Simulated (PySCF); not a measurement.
# C9H7Cl at 2 levels of theory: results, times and hardware

C9H7Cl (SMILES C#CC1(C#C)CC1=CCCl) has 17 atoms, and is taken here as neutral and with spin multiplicity 1. An NMR calculation at the PBE0/pcSseg-1 level (212 basis functions) took 90 s in PySCF, on 1 thread of an Arm Neoverse N1.

Neighbour distances: C–Cl 1.80 Å, C–C 1.20 to 1.54 Å, C–H 1.05 to 1.09 Å. NMR calculation with field gradients and fields on a grid, computed with PySCF 2.14.0 (with in-house routines). Settings: pcSseg-1 (212 functions); density fitting. PBE0 took 90 s on 1 thread of an Arm Neoverse N1. Result: mean C shielding 112.4 ppm, mean H shielding 28.63 ppm, HOMO–LUMO gap 6.58 eV.

Another geometry was used too. Neighbour distances: C–Cl 1.80 Å, C–C 1.21 to 1.56 Å, C–H 1.07 to 1.10 Å. TDDFT calculation with polarisability, computed with PySCF 2.14.0 (with in-house routines). Settings: def2-SVPD (263 functions); density fitting; continuum solvent, chloroform. ωB97X-D (6 singlets) took 54 s on 1 thread of an Intel Xeon 6975P-C (Granite Rapids). Result: lowest singlet excitation 5.76 eV, HOMO–LUMO gap 10.09 eV.

Each time is the wall time of a single run on a host shared with other jobs, which makes it rough. The results hold for the settings shown, and need not be converged.
